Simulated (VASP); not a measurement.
# How long does r²SCAN take for KCdF3?

The system is a slab of composition KCdF3. A run at the r²SCAN-D4 level (5 atoms, 3×3×3 k mesh) needed 55 s in VASP, with 1 MPI rank on an Intel Xeon 6975P-C (Granite Rapids).

Cell: 5 atoms, edges of 4.382, 4.382 and 6.382 Å, angles of 90°. Single points with forces and stress, computed with VASP 6.6.1. Settings: plane waves to 520 eV with PAW (Cd, F, K_sv); a 3×3×3 k mesh; no spin polarisation.
- PBEsol: 32 s with 1 MPI rank on an Intel Xeon Platinum 8259CL (Cascade Lake); gap 3.20 eV, largest force 0.411 eV/Å
- r²SCAN-D4: 55 s with 1 MPI rank on an Intel Xeon 6975P-C (Granite Rapids); gap 3.87 eV, largest force 0.430 eV/Å

No cost ratio is given, since the runs differ in hardware and settings. The gap is 0.67 eV wider with r²SCAN-D4 than with PBEsol. The time of r²SCAN-D4 includes a first step with PBE, which took 12 s.

Each step of the r²SCAN-D4 run was launched with `mpirun -np 1 vasp_std > vasp.out`.

Each time is the wall time of a single run on a host shared with other jobs, which makes it rough. Gaps lie between the cell's highest filled and lowest empty level on the k mesh. Results belong to these settings; their convergence is not shown here.
